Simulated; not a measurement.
# The cost of calculations on CH8AlNSi

CH8AlNSi (SMILES NC[SiH2][AlH2]) has 12 atoms, and is taken here as neutral and with spin multiplicity 1. A run at the CCSD(T)/def2-TZVPP level (258 basis functions) needed 70 s, on 4 threads of an Arm Neoverse V2.

Neighbour distances include: Al–Si 2.46 Å, Si–C 1.89 Å, C–N 1.46 Å, Si–H 1.49 to 1.50 Å. Single points, run with an electronic-structure code. Each run used 4 threads of an Arm Neoverse V2.

| Method | Basis | Energy (hartree) | Correlation energy (hartree) | HOMO–LUMO gap (eV) | Dipole (D) | Wall time | Notes |
| --- | --- | --- | --- | --- | --- | --- | --- |
| PBE-D4 | def2-TZVPP (258 functions) | −629.19966 | – | 2.69 | 1.56 | 2.0 s | also forces |
| r²SCAN-D4 | def2-TZVPP (258 functions) | −629.49916 | – | 3.24 | 1.56 | 3.6 s | also forces |
| PBE0-D4 | def2-TZVPP (258 functions) | −629.26586 | – | 4.88 | – | 2.1 s |  |
| ωB97M-V | def2-TZVPP (258 functions) | −629.51222 | – | 8.78 | 1.53 | 8.5 s | also forces |
| ωB97X-V | def2-TZVPP (258 functions) | −629.49957 | – | 9.20 | – | 6.0 s |  |
| B2PLYP | def2-TZVPP (258 functions) | −629.28530 | – | – | – | 3.9 s | 12 frozen orbitals |
| MP2 | def2-QZVPP (494 functions) | −628.51105 | −0.64058 | – | – | 15 s | 12 frozen orbitals |
| CCSD(T) | def2-TZVPP (258 functions) | −628.52967 | −0.68002 | – | – | 70 s | 12 frozen orbitals |

At the same numerical settings on the same kind of machine, r²SCAN-D4/def2-TZVPP took about 1.8 times as long as PBE-D4/def2-TZVPP, and ωB97M-V/def2-TZVPP about 4.3 times. No ratio to PBE-D4/def2-TZVPP is drawn for the other higher levels, since the runs differ in settings.

The CCSD(T)/def2-TZVPP run was launched with `dft run in.yaml --threads 4 --pin off --events-out ev --progress --plain --max-ram 10444MiB`.

Each time is the wall time of a single run on a host shared with other jobs, which makes it rough. The times of the program are those of a development build of December 2026. Unless noted, its times include a search for a lower state from other starts. The results hold for the settings shown, and need not be converged.
